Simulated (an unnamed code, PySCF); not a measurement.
# C4H9ClSi at 3 levels of theory: results, times and hardware

C4H9ClSi (SMILES Cl[SiH2]C1CCC1) has 15 atoms, and is taken here as neutral and with spin multiplicity 1. A TDDFT calculation at the CAM-B3LYP/def2-SVPD level (203 basis functions) finished in PySCF.

Neighbour distances include: Si–Cl 2.02 Å, Si–C 1.90 Å, C–C 1.53 to 1.54 Å, Si–H 1.46 Å. Single points, computed with the unnamed code. Each one ran with 4 threads of an Arm Neoverse V2.
- r²SCAN-D4 (def2-SVP, 137 functions; no search from other starts): 1.7 s; energy −907.05026 hartree
- HF (STO-3G, 47 functions): 0.16 s; energy −895.11320 hartree

No ratio is drawn from the two times, since the runs differ in settings.

Another geometry was used too. Neighbour distances include: Si–Cl 2.08 Å, Si–C 1.87 Å, C–C 1.54 to 1.55 Å, Si–H 1.49 Å. TDDFT calculation with polarisability, run with PySCF 2.14.0 (with in-house routines). Settings: def2-SVPD (203 functions); density fitting; continuum solvent, benzene; CAM-B3LYP (6 singlets). Result: lowest singlet excitation 7.07 eV, HOMO–LUMO gap 10.31 eV.

The r²SCAN-D4/def2-SVP run was launched with `dft run input.yaml --threads 4 --pin off --max-ram 7830MiB --events-out events.jsonl --progress --plain --runs-dir runs`.

Times are wall-clock times, each measured once on a shared host, where other jobs can slow it. The unnamed code was a development build of December 2026, and later builds may differ in speed. Unless noted, its times include a search for a lower state from other starts. Results belong to these settings; their convergence is not shown here.
